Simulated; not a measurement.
# The cost of calculations on Li4H3

Li4H3 has 7 atoms, and is taken here as neutral and with spin multiplicity 2. A run at the CCSD(T)/def2-TZVPD level (95 basis functions) took 4.2 s, on 4 threads of an Arm Neoverse V2, building on an earlier run. Every run below took under ten seconds.

Neighbour distances: Li–Li 2.49 to 2.73 Å, Li–H 1.82 to 1.83 Å. Single points, run with an electronic-structure code. Settings: unrestricted; no search from other starts; started from an earlier run. Each run used 4 threads of an Arm Neoverse V2.

| Method | Basis | Energy (hartree) | Correlation energy (hartree) | Wall time | Notes |
| --- | --- | --- | --- | --- | --- |
| PBE-D4 | def2-TZVP (74 functions) | −31.78964 | – | 0.60 s |  |
| revPBE-D4 | def2-TZVP (74 functions) | −31.89761 | – | 0.65 s |  |
| r²SCAN-D4 | def2-TZVP (74 functions) | −31.86738 | – | 1.3 s |  |
| HF | def2-TZVP (74 functions) | −31.55177 | – | 0.15 s |  |
| LC-ωPBE | def2-TZVP (74 functions) | −31.84557 | – | 0.70 s |  |
| r²SCANh-D4 | def2-TZVP (74 functions) | −31.86672 | – | 1.1 s |  |
| ωB97M-V | def2-TZVP (74 functions) | −31.83239 | – | 2.3 s |  |
| MP2 | def2-TZVP (74 functions) | −31.75017 | −0.19840 | 0.20 s | no frozen orbitals |
| RPA@PBE | def2-TZVP (74 functions) | −31.98631 | −0.45028 | 0.75 s | no frozen orbitals |
| CCSD(T) | def2-TZVPD (95 functions) | −31.80607 | −0.24745 | 4.2 s | no frozen orbitals |

No ratio to PBE-D4/def2-TZVP is drawn for the higher levels, because of different settings or a start from an earlier run.

The CCSD(T)/def2-TZVPD run was launched with `dft run in.yaml --threads 4 --pin off --events-out ev --progress --plain --max-ram 3916MiB`.

Each time is the wall time of a single run on a shared host, where other jobs can slow it. The program was a development build of December 2026, and later builds may differ in speed. Results belong to these settings; their convergence is not shown here.
